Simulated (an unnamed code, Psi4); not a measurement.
# CH5BN: results and run times by method

CH5BN (SMILES [BH3-]N=C) has 8 atoms, and is taken here with a charge of −1 and with spin multiplicity 1. A run at the CCSD(T)/def2-TZVPPD level (196 basis functions) needed 42 s in the unnamed code, on 2 threads of an Arm Neoverse V2.

Neighbour distances: C–N 1.24 Å, B–N 1.55 Å, C–H 1.11 to 1.12 Å, B–H 1.22 to 1.23 Å. Single points, run with Psi4 1.11.

| Method | Basis | Energy (hartree) | Correlation energy (hartree) | HOMO–LUMO gap (eV) | Notes |
| --- | --- | --- | --- | --- | --- |
| r²SCAN | def2-SVP (67 functions) | −120.53495 | – | 4.04 |  |
| HF | STO-3G (20 functions) | −118.27883 | – | 16.65 |  |
| HSE06 | aug-cc-pVDZ (114 functions) | −120.58208 | – | 3.45 |  |
| KMLYP | pcseg-2 (160 functions) | −120.53181 | – | 8.16 | density fitting |
| PBE0 | def2-SVP (67 functions) | −120.46152 | – | 6.11 | also forces |
| MP2 | 6-311+G** (96 functions) | −120.35633 | −0.44670 | – | 3 frozen orbitals |
| CCSD(T) | aug-cc-pVDZ (114 functions) | −120.38679 | −0.49470 | – | 3 frozen orbitals |

No ratio to r²SCAN/def2-SVP is drawn for the higher levels, since the runs differ in hardware and settings. The highest filled level lies above zero in at least one run, where the extra charge is then held only by the finite basis.

Another geometry was used too. Neighbour distances: C–N 1.25 Å, B–N 1.54 Å, C–H 1.10 to 1.11 Å, B–H 1.24 to 1.25 Å. Single points, computed with the unnamed code. Settings: def2-TZVPPD (196 functions). Each run used 2 threads of an Arm Neoverse V2.

| Method | Energy (hartree) | Correlation energy (hartree) | Wall time | Notes |
| --- | --- | --- | --- | --- |
| PBE-D4 | −120.60335 | – | 2.0 s |  |
| r²SCAN-D4 | −120.68948 | – | 3.5 s |  |
| ωB97M-V | −120.70106 | – | 8.0 s |  |
| CCSD(T) | −120.50021 | −0.57023 | 42 s | 3 frozen orbitals |

On like hardware and at like settings, r²SCAN-D4 took about 1.7 times as long as PBE-D4, ωB97M-V about 3.9 times and CCSD(T) about 20 times.

The CCSD(T)/def2-TZVPPD run was launched with `dft run in.yaml --threads 2 --pin off --events-out ev --progress --plain --max-ram 4352MiB`.

Times are wall-clock times, each measured once on a shared host, where other jobs can slow it. The unnamed code was a development build of December 2026, and later builds may differ in speed. Unless noted, its times include a search for a lower state from other starts. The results hold for the settings shown, and need not be converged.
